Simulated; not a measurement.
# GaAlH at 14 levels of theory: results, times and hardware

GaAlH has 3 atoms, and is taken here as neutral and with spin multiplicity 6, which need not be its ground state. A run at the full CI/cc-pVDZ level (50 basis functions) needed 9.0 min, on 1 thread of an Arm Neoverse V1. Every run below took under ten minutes.

Neighbour distances: Ga–Al 2.31 Å, Ga–H 1.56 Å. Single points, run with an electronic-structure code.

| Method | Basis | Energy (hartree) | Correlation energy (hartree) | Wall time | Hardware | Notes |
| --- | --- | --- | --- | --- | --- | --- |
| LDA | cc-pVTZ (91 functions) | −2163.51879 | – | 4.8 s | 1 thread, Arm Neoverse V1 | unrestricted |
| PBE | cc-pVTZ (91 functions) | −2167.18630 | – | 10 s | 1 thread, Arm Neoverse V1 | unrestricted |
| r²SCAN | cc-pVTZ (91 functions) | −2167.58681 | – | 20 s | 1 thread, Arm Neoverse V1 | unrestricted |
| HF | cc-pVTZ (91 functions) | −2165.54462 | – | 3.6 s | 1 thread, Arm Neoverse V1 | unrestricted |
| B3LYP | cc-pVTZ (91 functions) | −2167.67190 | – | 10 s | 1 thread, Arm Neoverse V1 | unrestricted |
| PBE0 | cc-pVTZ (91 functions) | −2167.24920 | – | 5.0 s | 1 thread, Arm Neoverse V1 | unrestricted |
| ωB97M-V | cc-pVTZ (91 functions) | −2167.46726 | – | 18 s | 1 thread, Arm Neoverse V1 | unrestricted |
| B2PLYP | cc-pVTZ (91 functions) | −2167.06688 | – | 6.5 s | 1 thread, Arm Neoverse V1 | 19 frozen orbitals; unrestricted |
| MP2 | 6-31G (44 functions) | −2165.15832 | −0.02835 | 1.4 s | 1 thread, Arm Neoverse V2 | 19 frozen orbitals; restricted open-shell |
| RPA@PBE | cc-pVTZ (91 functions) | −2165.72040 | −0.21556 | 14 s | 1 thread, Arm Neoverse V1 | 19 frozen orbitals; unrestricted |
| CCSD(T) | cc-pVTZ (91 functions) | −2165.63838 | −0.09376 | 16 s | 1 thread, Arm Neoverse V1 | 19 frozen orbitals; unrestricted |
| CCSDT | 6-31G (44 functions) | −2165.17796 | −0.04797 | 5.5 s | 1 thread, Arm Neoverse V2 | 19 frozen orbitals; restricted open-shell |
| CCSDT(Q) | cc-pVTZ (91 functions) | −2165.64003 | −0.09541 | 95 s | 1 thread, Arm Neoverse V1 | 19 frozen orbitals; unrestricted |
| full CI | cc-pVDZ (50 functions) | −2165.54549 | – | 9.0 min | 1 thread, Arm Neoverse V1 | 19 frozen orbitals; restricted open-shell |

No ratio to PBE/cc-pVTZ is drawn for the higher levels, because of different hardware or settings or searches for a lower state. CCSDT(Q)/cc-pVTZ lies 1.65 millihartree below CCSD(T)/cc-pVTZ. The T1 diagnostic reaches 0.060, so coupled cluster is less dependable here than usual.

The full CI/cc-pVDZ run was launched with `dft run in.yaml --threads 1 --pin off --events-out ev --progress --plain --max-ram 2393MiB`.

Times are wall-clock times, each measured once on a host shared with other jobs, which makes it rough. The program was a development build of December 2026, and later builds may differ in speed. Unless noted, its times include a search for a lower state from other starts. Results belong to these settings; their convergence is not shown here.
